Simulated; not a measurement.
# The cost of calculations on Pt2Se3

Pt2Se3 has 5 atoms, and is taken here as neutral and with spin multiplicity 1. A run at the MP2/def2-TZVP level (224 basis functions) finished in 32 s, on 4 threads of an Arm Neoverse V2, building on an earlier run. Every run below took under five minutes.

Neighbour distances: Pt–Pt 2.64 Å, Pt–Se 2.26 to 2.41 Å. Single points, computed with an electronic-structure code. Settings: def2-TZVP (224 functions); no search from other starts; core potential; started from an earlier run. Each run used 4 threads of an Arm Neoverse V2.

| Method | Energy (hartree) | Correlation energy (hartree) | HOMO–LUMO gap (eV) | Dipole (D) | Wall time | Notes |
| --- | --- | --- | --- | --- | --- | --- |
| PBE-D4 | −7442.54373 | – | – | 2.52 | 4.6 s | also forces |
| B97M-V | −7442.12157 | – | 0.01 | – | 17 s |  |
| r²SCAN-D4 | −7443.57503 | – | – | – | 9.5 s |  |
| PBE0-D4 | −7442.60747 | – | 1.13 | – | 14 s |  |
| ωB97M-V | −7442.84127 | – | 4.86 | – | 99 s |  |
| B2PLYP | −7441.97897 | – | – | – | 18 s | 27 frozen orbitals |
| MP2 | −7438.19882 | −1.83508 | – | – | 32 s | 27 frozen orbitals |

No ratio to PBE-D4 is drawn for the higher levels, since the runs differ in settings.

The MP2 run was launched with `dft run in.yaml --threads 4 --pin off --events-out ev --progress --plain --max-ram 4787MiB`.

Each time is the wall time of a single run on a shared host, where other jobs can slow it. The times of the program are those of a development build of December 2026. Results belong to these settings; their convergence is not shown here.
